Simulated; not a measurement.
# How long does r²SCAN take for Ga5N5?

The system is an interface cell of composition Ga5N5. A relaxation of the atoms and part of the cell at the r²SCAN level (10 atoms, 12×12×4 k mesh) finished in 53 s, on 4 threads of an Intel Xeon 6975P-C (Granite Rapids).

Starting cell: 10 atoms, edges of 3.181, 3.181 and 12.985 Å, angles of 90°, 90° and 120°. Relaxation of the atoms and part of the cell, computed with an electronic-structure code. Further output: fields on a grid. Settings: plane waves to 500 eV with PAW (an earlier set); a 12×12×4 k mesh; no spin polarisation. r²SCAN took 53 s on 4 threads of an Intel Xeon 6975P-C (Granite Rapids). Result: gap 2.23 eV.

Another structure of this composition, at the start: 10 atoms, edges of 3.216, 3.216 and 13.131 Å, angles of 90°, 90° and 120°. Relaxation of the atoms and part of the cell, computed with an electronic-structure code. Further output: fields on a grid. Settings: plane waves to 600 eV with PAW (an earlier set); a 12×12×2 k mesh; no spin polarisation. PBE took 42 s on 4 threads of an Intel Xeon Platinum 8259CL (Cascade Lake). Result: gap 1.60 eV.

The r²SCAN run was launched with `dft run input.yaml --threads 4 --pin off --max-ram 10240MiB --backend cpu --events-out ev --progress --plain --runs-dir out`.

Each time is the wall time of a single run on a host shared with other jobs, which makes it rough. The times of the program are those of a development build of December 2026. Gaps lie between the cell's highest filled and lowest empty level on the k mesh. Results belong to these settings; their convergence is not shown here.
